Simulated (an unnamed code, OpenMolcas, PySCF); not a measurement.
How long does CCSD(T) take for C6H9N?

C6H9N (SMILES Cc1ccc(C)[nH]1) has 16 atoms, and is taken here as neutral and with spin multiplicity 1. A run at the CCSD(T)/def2-TZVPP level (343 basis functions) finished in 14 s in the unnamed code, on one NVIDIA H100 GPU and 2 threads of an AMD EPYC 7R13 (Zen 3).

Neighbour distances: C–N 1.37 Å, C–C 1.37 to 1.48 Å, N–H 1.00 Å, C–H 1.08 to 1.10 Å. Single points, computed with the unnamed code. Hardware for each run: one NVIDIA H100 GPU and 2 threads of an AMD EPYC 7R13 (Zen 3).

Method     Basis                       Energy (hartree)  Correlation energy (hartree)  HOMO–LUMO gap (eV)  Dipole (D)  Wall time  Notes
LDA        def2-TZVPP (343 functions)  −286.29814        –                             4.73                –           2.3 s
BLYP-D4    def2-TZVPP (343 functions)  −288.81017        –                             4.65                –           2.0 s
B97M-V     def2-TZVPP (343 functions)  −288.91863        –                             5.11                –           3.3 s
r²SCAN-D4  def2-TZVPP (343 functions)  −288.74816        –                             5.12                2.02        2.8 s      also forces
HSE06-D4   def2-TZVPP (343 functions)  −288.56472        –                             5.85                –           4.4 s
LC-ωPBE    def2-TZVPP (343 functions)  −288.72360        –                             11.14               –           2.5 s
PBE0-D4    def2-TZVPP (343 functions)  −288.58231        –                             6.60                –           2.6 s
B2PLYP     def2-TZVPP (343 functions)  −288.65697        –                             –                   –           3.9 s      7 frozen orbitals
MP2        def2-QZVPP (669 functions)  −288.28170        −1.27035                      –                   –           6.0 s      7 frozen orbitals
RPA@PBE    def2-TZVPP (343 functions)  −288.84991        −1.91222                      –                   –           4.8 s      7 frozen orbitals
CCSD(T)    def2-TZVPP (343 functions)  −288.28731        −1.28884                      –                   –           14 s       7 frozen orbitals

No ratio to LDA/def2-TZVPP is drawn for the higher levels, because of different settings or a GPU on a shared host.

Neighbour distances: C–N 1.37 Å, C–C 1.37 to 1.48 Å, N–H 1.00 Å, C–H 1.08 to 1.10 Å. Single points, computed with PySCF 2.14.0. Settings: 6-31G* (116 functions). Each run used 1 thread of an Intel Xeon at 2.7 GHz.

Method   Energy (hartree)  Correlation energy (hartree)  HOMO–LUMO gap (eV)  Dipole (D)  Notes
PBE      −288.41641        –                             4.90                1.99
r²SCAN   −288.62112        –                             5.24                2.00
B3LYP    −288.80012        –                             6.44                1.96
B2PLYP   −288.45732        –                             –                   –           7 frozen orbitals
CCSD(T)  −287.90136        −1.01491                      –                   –           7 frozen orbitals

Another geometry was used too. Neighbour distances: C–N 1.37 Å, C–C 1.37 to 1.49 Å, N–H 1.01 Å, C–H 1.07 to 1.09 Å. Single points, computed with OpenMolcas 26.06.

Method  Basis                         Energy (hartree)  Correlation energy (hartree)  HOMO–LUMO gap (eV)  Dipole (D)  Hardware                   Notes
PW6B95  ANO-RCC-VDZP (143 functions)  −289.39391        –                             5.62                1.93        1 thread, Arm Neoverse V2  DKH2
MP2     ANO-S-VDZP (143 functions)    −287.91014        −0.96867                      –                   –           1 thread, Arm Neoverse V1  7 frozen orbitals

The CCSD(T)/def2-TZVPP run was launched with:
    dft run in.yaml --threads 2 --pin off --events-out ev --progress --plain --max-ram 22528MiB --backend cuda --devices 0, --max-vram 18GiB

Each time is the wall time of a single run on a host shared with other jobs, which makes it rough. Other jobs may have used the GPU too. The times of the unnamed code are those of a development build of December 2026. Unless noted, its times include a search for a lower state from other starts. Results belong to these settings; their convergence is not shown here.
